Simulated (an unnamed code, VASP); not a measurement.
# The cost of calculations on BaCaHfSnO6

The system is a crystal of composition BaCaHfSnO6. A run at the r²SCAN level (10 atoms, 4×4×4 k mesh) needed 14 min in VASP, with 1 MPI rank on an Intel Xeon (Emerald Rapids).

Cell: 10 atoms, space group F-43m, edges of 5.855 Å, angles of 60°, 14.19 Å³ per atom. Single point with forces and stress, run with VASP 6.6.1. Settings: plane waves to 660 eV with PAW (Ba_sv, Ca_sv, Hf_pv, O, Sn_d); a 4×4×4 k mesh; no spin polarisation. r²SCAN took 14 min with 1 MPI rank on an Intel Xeon (Emerald Rapids). Result: gap 4.34 eV, pressure −4.5 GPa, largest force 0.079 eV/Å.

The time of r²SCAN includes a first step with PBE, which took 4.7 min.

The cell is the same as above. Single point with forces, stress, Bader charges and fields on a grid, run with the unnamed code. Settings: plane waves to 420 eV with PAW; a 6×6×6 k mesh; no spin polarisation. PBEsol result: gap 3.52 eV, pressure −5.2 GPa, largest force 0.129 eV/Å.

Each step of the r²SCAN run was launched with `mpirun -np 1 vasp_std > vasp.out`.

Each time is the wall time of a single run on a shared host, where other jobs can slow it. The unnamed code was a development build of December 2026. Gaps are read on the k mesh, which can miss the band edges. Results belong to these settings; their convergence is not shown here.
